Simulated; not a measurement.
# C3H5O at 6 levels of theory: results, times and hardware

C3H5O has 9 atoms, and is taken here with a charge of +1 and with spin multiplicity 1. A run at the CCSD(T)/def2-TZVPP level (194 basis functions) finished in 55 s, on 2 threads of an Arm Neoverse V2. Every run below took under a minute.

Neighbour distances: C–O 1.44 Å, C–C 1.35 to 1.40 Å, O–H 0.97 to 0.98 Å, C–H 1.09 Å. Single points, run with an electronic-structure code. Settings: def2-TZVPP (194 functions). Each one ran with 2 threads of an Arm Neoverse V2.

| Method | Energy (hartree) | Correlation energy (hartree) | HOMO–LUMO gap (eV) | Wall time | Notes |
| --- | --- | --- | --- | --- | --- |
| PBE-D4 | −191.95433 | – | – | 1.6 s |  |
| r²SCAN-D4 | −192.07609 | – | – | 3.3 s |  |
| B3LYP-D4 | −192.20097 | – | – | 2.4 s |  |
| PBE0-D4 | −191.96311 | – | 4.58 | 2.1 s |  |
| ωB97M-V | −192.11018 | – | – | 7.0 s |  |
| CCSD(T) | −191.79819 | −0.74658 | – | 55 s | 4 frozen orbitals |

With matching settings and hardware, r²SCAN-D4 took about 2.0 times as long as PBE-D4, ωB97M-V about 4.2 times and CCSD(T) about 33 times.

The CCSD(T) run was launched with `dft run in.yaml --threads 2 --pin off --events-out ev --progress --plain --max-ram 4352MiB`.

Times are wall-clock times, each measured once on a host shared with other jobs, which makes it rough. The times of the program are those of a development build of December 2026. Unless noted, its times include a search for a lower state from other starts. The results hold for the settings shown, and need not be converged.
